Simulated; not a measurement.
# Timings for C2H7B5: PBE, CCSD(T) and more

C2H7B5 has 14 atoms, and is taken here with a charge of −2 and with spin multiplicity 1. A run at the CCSD(T)/def2-SVPD level (196 basis functions) took 71 s, on 4 threads of an Arm Neoverse V1, building on an earlier run. Every run below took under five minutes.

Neighbour distances include: C–C 1.37 Å, B–C 1.54 Å, B–B 1.68 to 1.85 Å, C–H 1.10 to 1.11 Å. Single points, run with an electronic-structure code. Settings: no search from other starts. Each one ran with 4 threads of an Arm Neoverse V1.

| Method | Basis | Energy (hartree) | Correlation energy (hartree) | HOMO–LUMO gap (eV) | Wall time | Notes |
| --- | --- | --- | --- | --- | --- | --- |
| PBE-D4 | def2-TZVPD (322 functions) | −204.33077 | – | 1.31 | 5.5 s | started from an earlier run; also forces |
| r²SCAN-D4 | def2-TZVPD (322 functions) | −204.49968 | – | 1.88 | 8.5 s | started from an earlier run |
| HF | STO-3G (42 functions) | −200.24012 | – | 11.95 | 0.15 s |  |
| CAM-B3LYP-D4 | def2-TZVPD (322 functions) | −204.47860 | – | 3.92 | 7.5 s | started from an earlier run |
| LC-ωPBE | def2-TZVPD (322 functions) | −204.45147 | – | 5.57 | 7.0 s | started from an earlier run |
| PBE0-D4 | def2-TZVPD (322 functions) | −204.36356 | – | 2.47 | 7.5 s | started from an earlier run |
| PBE-QIDH | def2-TZVPD (322 functions) | −204.30349 | – | – | 13 s | 7 frozen orbitals; started from an earlier run |
| MP2 | def2-TZVPD (322 functions) | −203.98370 | −0.91851 | – | 8.0 s | 7 frozen orbitals; started from an earlier run |
| CCSD(T) | def2-SVPD (196 functions) | −203.75842 | −0.89970 | – | 71 s | 7 frozen orbitals; started from an earlier run |

No ratio to PBE-D4/def2-TZVPD is drawn for the higher levels, since the runs differ in settings. The highest filled level lies above zero in at least one run, where the extra charge is then held only by the finite basis.

The CCSD(T)/def2-SVPD run was launched with `dft run in.yaml --threads 4 --pin off --events-out ev --progress --plain --max-ram 4787MiB`.

Each time is the wall time of a single run on a shared host, where other jobs can slow it. The times of the program are those of a development build of December 2026. The results hold for the settings shown, and need not be converged.
